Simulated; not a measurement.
The cost of calculations on GaSiH7O

GaSiH7O (SMILES [SiH3][OH+][GaH3-]) has 10 atoms, and is taken here as neutral and with spin multiplicity 3, which need not be its ground state. A run at the ωB97X/def2-TZVPD level (200 basis functions) needed 2.0 min, on 2 threads of an AMD EPYC 7R13 (Zen 3). Every run below took under five minutes.

Neighbour distances include: Ga–O 2.18 Å, Si–O 1.69 Å, Ga–H 1.57 to 1.58 Å, Si–H 1.47 to 1.48 Å. Single point, run with an electronic-structure code. Settings: def2-TZVPD (200 functions); restricted open-shell. ωB97X took 2.0 min on 2 threads of an AMD EPYC 7R13 (Zen 3). Result: energy −2293.62834 hartree.

Another geometry was used too. Neighbour distances include: Ga–O 2.25 Å, Si–O 1.80 Å, Ga–H 1.42 to 1.86 Å, Si–H 1.33 to 1.45 Å. The geometry need not be a minimum. Single point with forces, computed with an electronic-structure code. Settings: aug-pcseg-2 (316 functions); unrestricted. BLYP took 38 s on one NVIDIA H100 GPU and 2 threads of an AMD EPYC 7R13 (Zen 3). Result: energy −2293.67018 hartree, dipole 0.46 D.

A busy host probably lengthened the run of BLYP.

The ωB97X/def2-TZVPD run was launched with:
    dft run in.yaml --threads 2 --pin off --events-out ev --progress --plain --max-ram 32768MiB --backend cpu

Times are wall-clock times, each measured once on a shared host, where other jobs can slow it. Other jobs may have used the GPU too. The program was a development build of December 2026, and later builds may differ in speed. Unless noted, its times include a search for a lower state from other starts. The results hold for the settings shown, and need not be converged.
